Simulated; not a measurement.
# The cost of calculations on ZrTiO4

The system is a crystal of composition ZrTiO4. A run at the HSE06 level (12 atoms, 4×4×2 k mesh) needed 46 s, on one NVIDIA H100 GPU and 2 threads of an AMD EPYC 7R13 (Zen 3). Every run below took under five minutes.

Cell: 12 atoms, space group P2_1/m, edges of 5.308, 3.419 and 7.366 Å, angles of 90°, 102.7° and 90°, 10.87 Å³ per atom. Single points with forces, stress and bands on a path, run with an electronic-structure code. Settings: no spin polarisation. Hardware for each run: one NVIDIA H100 GPU and 2 threads of an AMD EPYC 7R13 (Zen 3).

| Method | Basis | k mesh | Gap (eV) | Pressure (GPa) | Largest force (eV/Å) | Wall time |
| --- | --- | --- | --- | --- | --- | --- |
| PBE | PAW, 420 eV | 6×8×4 | 2.89 | 4.5 | 0.100 | 15 s |
| r²SCAN | PAW, 500 eV | 6×8×4 | 3.28 | 0.0 | 0.003 | 4.9 s |
| HSE06 | PAW, 420 eV | 4×4×2 | 4.55 | −2.8 | 0.225 | 46 s |
| PBE0 | PAW, 420 eV | 4×4×2 | 5.32 | −2.8 | 0.217 | 2.0 min |

No ratio to PBE is drawn for r²SCAN, HSE06 or PBE0, since the runs differ in settings.

Starting cell: 12 atoms, space group P2_1/m, edges of 5.372, 3.466 and 7.400 Å, angles of 90°, 103° and 90°, 11.19 Å³ per atom. Relaxation of cell and atoms, run with an electronic-structure code. Settings: plane waves to 500 eV with PAW; a 4×6×4 k mesh; no spin polarisation. r²SCAN took 52 s on one NVIDIA H100 GPU and 2 threads of an AMD EPYC 7R13 (Zen 3). Result: relaxed volume 10.87 Å³/atom, gap 3.29 eV.

Each time is the wall time of a single run on a shared host, where other jobs can slow it. Other jobs may have used the GPU too. The times of the program are those of a development build of December 2026. Gaps are read on the k mesh, which can miss the band edges. The results hold for the settings shown, and need not be converged.
